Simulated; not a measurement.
Si2N2H2 at 2 levels of theory: results, times and hardware

Si2N2H2 (SMILES N#[SiH].N#[SiH]) has 6 atoms, and is taken here as neutral and with spin multiplicity 1. A run at the r²SCAN-D4/def2-SVP level (74 basis functions) took 2.5 s, on 1 thread of an Intel Xeon at 2.7 GHz. Every run below took under ten seconds.

Neighbour distances: Si–N 1.56 Å, Si–H 1.44 Å. No bond of normal length joins SiNH and SiNH, which come within 2.88 Å. Single points, run with an electronic-structure code. Hardware for each run: 1 thread of an Intel Xeon at 2.7 GHz.

Method     Basis                    Energy (hartree)  HOMO–LUMO gap (eV)  Wall time  Notes
r²SCAN-D4  def2-SVP (74 functions)  −689.06162        3.22                2.5 s      no search from other starts
HF         STO-3G (30 functions)    −679.45450        –                   0.41 s

No ratio is drawn from the two times, since the runs differ in settings.

The r²SCAN-D4/def2-SVP run was launched with:
    dft run input.yaml --threads 1 --pin off --max-ram 2610MiB --events-out events.jsonl --progress --plain --runs-dir runs

Times are wall-clock times, each measured once on a shared host, where other jobs can slow it. The program was a development build of December 2026, and later builds may differ in speed. Unless noted, its times include a search for a lower state from other starts. Results belong to these settings; their convergence is not shown here.
